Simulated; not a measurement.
# How long does PBE0 take for YB?

YB (SMILES [B][Y]) has 2 atoms, and is taken here as neutral and with spin multiplicity 5, which need not be its ground state. A run at the PBE0-D4/def2-SVP level (45 basis functions) took 1.1 s, on 2 threads of an Intel Xeon at 2.7 GHz. Every run below took under a minute.

Neighbour distances: Y–B 2.22 Å. Single points, run with an electronic-structure code. Settings: unrestricted; core potential. Each one ran with 2 threads of an Intel Xeon at 2.7 GHz.

| Method | Basis | Energy (hartree) | Wall time | Notes |
| --- | --- | --- | --- | --- |
| LDA | def2-TZVPP | −62.57127 | 4.8 s |  |
| PBE-D4 | def2-TZVPP | −62.93546 | 9.4 s |  |
| r²SCAN-D4 | def2-TZVPP | −62.96781 | 13 s |  |
| B3LYP-D4 | def2-TZVPP | −62.98306 | 2.2 s |  |
| PBE0-D4 | def2-SVP (45 functions) | −62.88379 | 1.1 s |  |
| ωB97M-V | def2-TZVPP | −62.86622 | 15 s |  |
| B2PLYP | def2-TZVPP | −62.85138 | 6.5 s | 1 frozen orbital |

No ratio to PBE-D4/def2-TZVPP is drawn for the higher levels, because of different settings or searches for a lower state.

The PBE0-D4/def2-SVP run was launched with `dft run input.yaml --threads 2 --pin off --max-ram 5120MiB --backend cpu --events-out ev --progress --plain --runs-dir out`.

Times are wall-clock times, each measured once on a host shared with other jobs, which makes it rough. The program was a development build of December 2026, and later builds may differ in speed. Unless noted, its times include a search for a lower state from other starts. The results hold for the settings shown, and need not be converged.
